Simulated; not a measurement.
# GaNSO: results and run times by method

GaNSO (SMILES [N]1=[S]2[O][Ga]12) has 4 atoms, and is taken here as neutral and with spin multiplicity 1. A run at the r²SCAN-D4/def2-SVP level (78 basis functions) finished in 3.3 s, on 1 thread of an Intel Xeon at 2.5 GHz (Skylake/Cascade Lake).

Neighbour distances include: Ga–S 2.70 Å, Ga–O 2.24 Å, Ga–N 2.21 Å, S–O 1.53 Å. Single points, computed with an electronic-structure code. Hardware for each run: 1 thread of an Intel Xeon at 2.5 GHz (Skylake/Cascade Lake).
- r²SCAN-D4 (def2-SVP, 78 functions; no search from other starts): 3.3 s; energy −2452.40839 hartree
- HF (STO-3G, 37 functions): 3.6 s; energy −2421.42348 hartree

No ratio is drawn from the two times, since the runs differ in settings.

The r²SCAN-D4/def2-SVP run was launched with `dft run input.yaml --threads 1 --pin off --max-ram 2610MiB --events-out events.jsonl --progress --plain --runs-dir runs`.

Times are wall-clock times, each measured once on a shared host, where other jobs can slow it. The times of the program are those of a development build of December 2026. Unless noted, its times include a search for a lower state from other starts. Results belong to these settings; their convergence is not shown here.
